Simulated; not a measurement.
# The cost of calculations on CH6FSb

CH6FSb (SMILES CF.[SbH3]) has 9 atoms, and is taken here as neutral and with spin multiplicity 1. A run at the CCSD(T)/def2-TZVPPD level (235 basis functions) finished in 2.0 min, on 4 threads of an Arm Neoverse V2.

Neighbour distances: C–F 1.38 Å, Sb–H 1.71 Å, C–H 1.09 Å. No bond of normal length joins CH3F and SbH3, which come within 2.86 Å. Single points, computed with an electronic-structure code. Settings: core potential. Hardware for each run: 4 threads of an Arm Neoverse V2.

| Method | Basis | Energy (hartree) | Correlation energy (hartree) | HOMO–LUMO gap (eV) | Wall time | Notes |
| --- | --- | --- | --- | --- | --- | --- |
| PBE-D4 | def2-TZVPPD (235 functions) | −381.67163 | – | – | 1.4 s |  |
| revPBE-D4 | def2-TZVPPD (235 functions) | −381.84873 | – | – | 1.4 s |  |
| B97M-V | def2-TZVPPD (235 functions) | −381.79934 | – | – | 6.5 s |  |
| r²SCAN-D4 | def2-TZVPPD (235 functions) | −381.85720 | – | – | 2.6 s |  |
| HSE06-D4 | def2-TZVPPD (235 functions) | −381.68289 | – | – | 1.9 s |  |
| PBE0-D4 | def2-TZVPPD (235 functions) | −381.69220 | – | 7.23 | 1.9 s |  |
| ωB97M-V | def2-TZVPPD (235 functions) | −381.72773 | – | – | 5.5 s |  |
| B2PLYP | def2-TZVPPD (235 functions) | −381.52836 | – | – | 3.7 s | 6 frozen orbitals |
| MP2 | def2-QZVPPD (415 functions) | −381.17199 | −1.08040 | – | 13 s | 6 frozen orbitals |
| CCSD(T) | def2-TZVPPD (235 functions) | −380.94303 | −0.85928 | – | 2.0 min | 6 frozen orbitals |

At the same numerical settings on the same kind of machine, ωB97M-V/def2-TZVPPD took about 4.1 times as long as PBE-D4/def2-TZVPPD, B2PLYP/def2-TZVPPD about 2.7 times and CCSD(T)/def2-TZVPPD about 89 times. No ratio to PBE-D4/def2-TZVPPD is drawn for MP2/def2-QZVPPD, since the runs differ in settings.

The CCSD(T)/def2-TZVPPD run was launched with `dft run in.yaml --threads 4 --pin off --events-out ev --progress --plain --max-ram 9574MiB`.

Each time is the wall time of a single run on a shared host, where other jobs can slow it. The program was a development build of December 2026, and later builds may differ in speed. Unless noted, its times include a search for a lower state from other starts. The results hold for the settings shown, and need not be converged.
